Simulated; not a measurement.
# Ca3PbS4 at 2 levels of theory: results, times and hardware

The system is a crystal of composition Ca3PbS4. A run at the r²SCAN level (8 atoms, 4×4×4 k mesh) finished in 9.7 s, on 2 threads of an Arm Neoverse V1. Every run below took under ten seconds.

Cell: 8 atoms, space group Pm-3m, edges of 5.784 Å, angles of 90°, 24.19 Å³ per atom. Single points with forces, stress and bands on a path, run with an electronic-structure code. Settings: a 4×4×4 k mesh; no spin polarisation. Each run used 2 threads of an Arm Neoverse V1.

| Method | Basis | Gap (eV) | Pressure (GPa) | Wall time |
| --- | --- | --- | --- | --- |
| PBE | PAW, 420 eV | 1.16 | 0.6 | 4.1 s |
| r²SCAN | PAW, 500 eV | 1.39 | 0.0 | 9.7 s |

No cost ratio is given, since the runs differ in settings.

The r²SCAN run was launched with `dft run input.yaml --threads 2 --pin off --max-ram 3686MiB --backend cpu --events-out ev --progress --plain --runs-dir out`.

Times are wall-clock times, each measured once on a host shared with other jobs, which makes it rough. The program was a development build of December 2026, and later builds may differ in speed. Gaps are read on the k mesh, which can miss the band edges. The results hold for the settings shown, and need not be converged.
